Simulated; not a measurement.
# Timings for C2H5BN: HF and r²SCAN

C2H5BN (SMILES [BH2-]=CC=N) has 9 atoms, and is taken here with a charge of −1 and with spin multiplicity 1. A run at the r²SCAN-D4/def2-SVPD level (120 basis functions) took 1.6 s, on 2 threads of an Intel Xeon Platinum 8259CL (Cascade Lake). Every run below took under ten seconds.

Neighbour distances include: C–N 1.30 Å, C–C 1.40 Å, B–C 1.48 Å, N–H 1.03 Å. Single points, computed with an electronic-structure code. Each run used 2 threads of an Intel Xeon Platinum 8259CL (Cascade Lake).
- r²SCAN-D4 (def2-SVPD, 120 functions; no search from other starts): 1.6 s; energy −158.60318 hartree
- HF (STO-3G, 25 functions): 0.12 s; energy −155.62553 hartree

No ratio is drawn from the two times, since the runs differ in settings.

The r²SCAN-D4/def2-SVPD run was launched with `dft run input.yaml --threads 2 --pin off --max-ram 4350MiB --events-out events.jsonl --progress --plain --runs-dir runs`.

Each time is the wall time of a single run on a host shared with other jobs, which makes it rough. The times of the program are those of a development build of December 2026. Unless noted, its times include a search for a lower state from other starts. Results belong to these settings; their convergence is not shown here.
